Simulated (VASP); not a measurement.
# The cost of calculations on Sc2CS2

The system is a slab of composition Sc2CS2. A run at the r²SCAN level (5 atoms, 12×12×1 k mesh) needed 18 min in VASP, with 1 MPI rank on an AMD EPYC (Zen 5).

Cell: 5 atoms, edges of 3.466, 3.466 and 36.320 Å, angles of 90°, 90° and 120°. Single points with forces and stress, run with VASP 6.6.1. Settings: a 12×12×1 k mesh; no spin polarisation.

| Method | Basis | Gap (eV) | Largest force (eV/Å) | Wall time | Hardware |
| --- | --- | --- | --- | --- | --- |
| PBE-D3(BJ) | PAW (C, S, Sc_sv), 520 eV | none | 0.034 | 7.4 min | 1 MPI rank, Intel Xeon Platinum 8488C (Sapphire Rapids) |
| r²SCAN | PAW (C, S, Sc_sv), 580 eV | none | 0.197 | 18 min | 1 MPI rank, AMD EPYC (Zen 5) |

No ratio is drawn from the two times, since the runs differ in hardware and settings. The time of r²SCAN includes a first step with PBE, which took 5.2 min.

Each step of the r²SCAN run was launched with `mpirun -np 1 vasp_std > vasp.out`.

Times are wall-clock times, each measured once on a host shared with other jobs, which makes it rough. The results hold for the settings shown, and need not be converged.
